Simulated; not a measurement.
# How long does PBE0 take for CH2F3V?

CH2F3V has 7 atoms, and is taken here with a charge of −1 and with spin multiplicity 2. A run at the PBE0-D4/def2-TZVPD level (223 basis functions) finished in 9.0 s, on 4 threads of an Arm Neoverse V2, building on an earlier run. Every run below took under a minute.

Neighbour distances: V–F 1.70 to 1.73 Å, V–C 1.77 Å, C–H 1.10 Å. Single points, computed with an electronic-structure code. Settings: def2-TZVPD (223 functions); unrestricted; no search from other starts; started from an earlier run. Each run used 4 threads of an Arm Neoverse V2.
- PBE-D4: 4.7 s; energy −1282.63937 hartree
- r²SCAN-D4: 11 s; energy −1283.01720 hartree
- PBE0-D4: 9.0 s; energy −1282.62680 hartree

No ratio to PBE-D4 is drawn for r²SCAN-D4 or PBE0-D4, because of a start from an earlier run. The highest filled level lies above zero in at least one run, where the extra charge is then held only by the finite basis.

The PBE0-D4 run was launched with `dft run in.yaml --threads 4 --pin off --events-out ev --progress --plain --max-ram 3916MiB`.

Times are wall-clock times, each measured once on a host shared with other jobs, which makes it rough. The times of the program are those of a development build of December 2026. The results hold for the settings shown, and need not be converged.
